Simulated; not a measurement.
Timings for C2H5Sn: r²SCAN and PBE0

C2H5Sn has 8 atoms, and is taken here with a charge of +1 and with spin multiplicity 3, which need not be its ground state. A run at the PBE0/def2-TZVPD level (175 basis functions) finished in 72 s, on 1 thread of an Intel Xeon at 2.5 GHz (Skylake/Cascade Lake).

Neighbour distances: Sn–C 2.15 Å, C–C 1.53 Å, C–H 1.10 to 1.11 Å. Single point, computed with an electronic-structure code. Settings: def2-TZVPD (175 functions); unrestricted; core potential. PBE0 took 72 s on 1 thread of an Intel Xeon at 2.5 GHz (Skylake/Cascade Lake). Result: energy −293.11087 hartree.

Another geometry was used too. Neighbour distances: Sn–C 2.25 Å, C–C 1.56 Å, C–H 1.09 to 1.11 Å. Single point, run with an electronic-structure code. Settings: def2-SVP (79 functions); unrestricted; no search from other starts; core potential. r²SCAN-D4 took 58 s on 1 thread of an Intel Xeon at 2.5 GHz (Skylake/Cascade Lake). Result: energy −293.13629 hartree.

The PBE0/def2-TZVPD run was launched with:
    dft run input.yaml --threads 1 --pin off --max-ram 2610MiB --events-out events.jsonl --progress --plain --runs-dir runs

Times are wall-clock times, each measured once on a shared host, where other jobs can slow it. The program was a development build of December 2026, and later builds may differ in speed. Unless noted, its times include a search for a lower state from other starts. Results belong to these settings; their convergence is not shown here.
